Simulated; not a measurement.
# The cost of calculations on CH2ISi2

CH2ISi2 (SMILES C=[Si]=[Si]I) has 6 atoms, and is taken here as neutral and with spin multiplicity 2. A run at the r²SCAN-D4/def2-SVP level (86 basis functions) took 3.9 s, on 2 threads of an Arm Neoverse V1. Every run below took under ten seconds.

Neighbour distances: Si–I 2.65 Å, Si–Si 2.22 Å, Si–C 1.76 Å, C–H 1.08 Å. Single points, computed with an electronic-structure code. Settings: unrestricted. Hardware for each run: 2 threads of an Arm Neoverse V1.
- r²SCAN-D4 (def2-SVP, 86 functions; no search from other starts; core potential): 3.9 s; energy −915.73496 hartree
- HF (STO-3G, 52 functions): 4.5 s; energy −7460.34129 hartree

No ratio is drawn from the two times, since the runs differ in settings. ⟨S²⟩ of the unrestricted determinant reaches 1.47, against 0.75 for a pure spin state.

The r²SCAN-D4/def2-SVP run was launched with `dft run input.yaml --threads 2 --pin off --max-ram 4350MiB --events-out events.jsonl --progress --plain --runs-dir runs`.

Each time is the wall time of a single run on a shared host, where other jobs can slow it. The program was a development build of December 2026, and later builds may differ in speed. Unless noted, its times include a search for a lower state from other starts. Results belong to these settings; their convergence is not shown here.
